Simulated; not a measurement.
# C3H6N: results and run times by method

C3H6N (SMILES C#C[NH2+]C) has 10 atoms, and is taken here with a charge of +1 and with spin multiplicity 1. A run at the CCSD(T)/def2-TZVPP level (208 basis functions) finished in 72 s, on 2 threads of an Arm Neoverse V2.

Neighbour distances: C–N 1.40 to 1.51 Å, C–C 1.19 Å, N–H 1.03 Å, C–H 1.07 to 1.09 Å. Single points, computed with an electronic-structure code. Settings: def2-TZVPP (208 functions). Each one ran with 2 threads of an Arm Neoverse V2.

| Method | Energy (hartree) | Correlation energy (hartree) | HOMO–LUMO gap (eV) | Wall time | Notes |
| --- | --- | --- | --- | --- | --- |
| PBE-D4 | −172.16415 | – | – | 2.1 s |  |
| r²SCAN-D4 | −172.27985 | – | – | 4.2 s |  |
| B3LYP-D4 | −172.40210 | – | – | 2.6 s |  |
| PBE0-D4 | −172.17985 | – | 8.71 | 2.5 s |  |
| ωB97M-V | −172.30714 | – | – | 8.0 s |  |
| CCSD(T) | −172.02400 | −0.74119 | – | 72 s | 4 frozen orbitals |

With matching settings and hardware, r²SCAN-D4 took about 2.0 times as long as PBE-D4, ωB97M-V about 3.7 times and CCSD(T) about 33 times.

The CCSD(T) run was launched with `dft run in.yaml --threads 2 --pin off --events-out ev --progress --plain --max-ram 4352MiB`.

Times are wall-clock times, each measured once on a host shared with other jobs, which makes it rough. The program was a development build of December 2026, and later builds may differ in speed. Unless noted, its times include a search for a lower state from other starts. The results hold for the settings shown, and need not be converged.
